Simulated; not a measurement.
# Timings for La2O2: PBE, PBE0 and more

La2O2 has 4 atoms, and is taken here with a charge of +1 and with spin multiplicity 2. A run at the PBE0-D4/def2-TZVP level (142 basis functions) finished in 1.4 s, on 4 threads of an AMD EPYC 9B45 (Zen 5), building on an earlier run.

Neighbour distances: La–La 3.28 Å, La–O 2.14 Å. Single points, computed with an electronic-structure code. Settings: def2-TZVP (142 functions); unrestricted; no search from other starts; core potential; started from an earlier run. Each one ran with 4 threads of an AMD EPYC 9B45 (Zen 5).

| Method | Energy (hartree) | Wall time |
| --- | --- | --- |
| PBE-D4 | −213.56437 | 1.1 s |
| r²SCAN-D4 | −213.63101 | 2.6 s |
| PBE0-D4 | −213.50008 | 1.4 s |

No ratio to PBE-D4 is drawn for r²SCAN-D4 or PBE0-D4, because of a start from an earlier run.

The PBE0-D4 run was launched with `dft run in.yaml --threads 4 --pin off --events-out ev --progress --plain --max-ram 3916MiB`.

Each time is the wall time of a single run on a shared host, where other jobs can slow it. The program was a development build of December 2026, and later builds may differ in speed. Results belong to these settings; their convergence is not shown here.
